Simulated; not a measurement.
How long does ωB97X-V take for Si2NH7O3?

Si2NH7O3 has 13 atoms, and is taken here as neutral and with spin multiplicity 3, which need not be its ground state. A run at the ωB97X-V/def2-TZVPP level (306 basis functions) finished in 23 s, on one NVIDIA H100 GPU and 2 threads of an AMD EPYC 7R13 (Zen 3).

Neighbour distances include: Si–O 1.67 to 1.75 Å, Si–N 1.47 to 1.77 Å, Si–H 1.37 to 1.64 Å, O–H 0.72 to 0.82 Å. No bond of normal length joins Si2NH6O3 and H, which come within 1.23 Å. The geometry need not be a minimum. Single point, computed with an electronic-structure code. Settings: def2-TZVPP (306 functions); restricted open-shell; density fitting. ωB97X-V took 23 s on one NVIDIA H100 GPU and 2 threads of an AMD EPYC 7R13 (Zen 3). Result: energy −863.31796 hartree.

Another geometry was used too. Neighbour distances include: Si–O 1.63 to 1.66 Å, Si–N 1.71 to 1.72 Å, Si–H 1.48 to 1.49 Å, O–H 0.96 Å. Single point, computed with an electronic-structure code. Settings: STO-3G (45 functions); unrestricted. HF took 0.45 s on 2 threads of an AMD EPYC 7R13 (Zen 3). Result: energy −850.30108 hartree.

The ωB97X-V/def2-TZVPP run was launched with:
    dft run in.yaml --threads 2 --pin off --events-out ev --progress --plain --max-ram 32768MiB --backend cuda --devices 0, --max-vram 18GiB

Each time is the wall time of a single run on a shared host, where other jobs can slow it. Other jobs may have used the GPU too. The times of the program are those of a development build of December 2026. Unless noted, its times include a search for a lower state from other starts. Results belong to these settings; their convergence is not shown here.
